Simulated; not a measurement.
# C16H10S6 at 3 levels of theory: results, times and hardware

C16H10S6 has 32 atoms, and is taken here with a charge of +1 and with spin multiplicity 2. A run at the PBE0-D4/def2-TZVP level (778 basis functions) took 17 s, on one NVIDIA H100 GPU and 2 threads of an AMD EPYC 7R13 (Zen 3). Every run below took under a minute.

Neighbour distances: C–S 1.75 to 1.76 Å, C–C 1.39 to 1.44 Å, S–H 1.36 to 1.37 Å, C–H 1.10 Å. Single points, run with an electronic-structure code. Settings: unrestricted; density fitting. Each run used one NVIDIA H100 GPU and 2 threads of an AMD EPYC 7R13 (Zen 3).

| Method | Basis | Energy (hartree) | Wall time | Notes |
| --- | --- | --- | --- | --- |
| PBE-D4 | def2-TZVP (778 functions) | −3003.20752 | 18 s | no search from other starts; started from an earlier run |
| r²SCAN-D3(BJ)-ATM | pcseg-2 (824 functions) | −3004.46628 | 24 s | also forces |
| PBE0-D4 | def2-TZVP (778 functions) | −3003.40790 | 17 s | no search from other starts |

No ratio to PBE-D4/def2-TZVP is drawn for r²SCAN-D3(BJ)-ATM/pcseg-2 or PBE0-D4/def2-TZVP, since the runs differ in settings. A busy host probably lengthened the run of PBE-D4/def2-TZVP.

The PBE0-D4/def2-TZVP run was launched with `dft run in.yaml --threads 2 --pin off --events-out ev --progress --plain --max-ram 32768MiB --backend cuda --devices 0, --max-vram 18GiB`.

Times are wall-clock times, each measured once on a host shared with other jobs, which makes it rough. Other jobs may have used the GPU too. The program was a development build of December 2026, and later builds may differ in speed. Unless noted, its times include a search for a lower state from other starts. The results hold for the settings shown, and need not be converged.
